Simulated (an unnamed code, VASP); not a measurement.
Ca2HfS4: results and run times by method

The system is a crystal of composition Ca2HfS4. A relaxation of cell and atoms at the r²SCAN+rVV10 level (7 atoms, 6×6×4 k mesh) finished in 3.0 min in the unnamed code, on 4 threads of an Arm Neoverse V2.

Starting cell: 7 atoms, space group Cm, edges of 7.439, 7.439 and 8.022 Å, angles of 126.6°, 126.6° and 30.4°, 25.21 Å³ per atom. Relaxation of cell and atoms, run with the unnamed code. Further output: fields on a grid. Settings: plane waves to 500 eV with PAW; a 6×6×4 k mesh; no spin polarisation. r²SCAN+rVV10 took 3.0 min on 4 threads of an Arm Neoverse V2. Result: relaxed volume 25.55 Å³/atom, gap 1.93 eV.

The cell is the same as at the start above. Single point with forces and stress, run with VASP 6.6.1. Settings: plane waves to 500 eV with PAW (Ca_sv, Hf_pv, S); a 6×6×4 k mesh; no spin polarisation; PBEsol. Result: gap 1.59 eV, pressure −0.1 GPa, largest force 0.055 eV/Å.

The r²SCAN+rVV10 run was launched with:
    dft run input.yaml --threads 4 --pin off --max-ram 4608MiB --backend cpu --events-out ev --progress --plain --runs-dir out

Each time is the wall time of a single run on a shared host, where other jobs can slow it. The times of the unnamed code are those of a development build of December 2026. Gaps are read on the k mesh, which can miss the band edges. The results hold for the settings shown, and need not be converged.
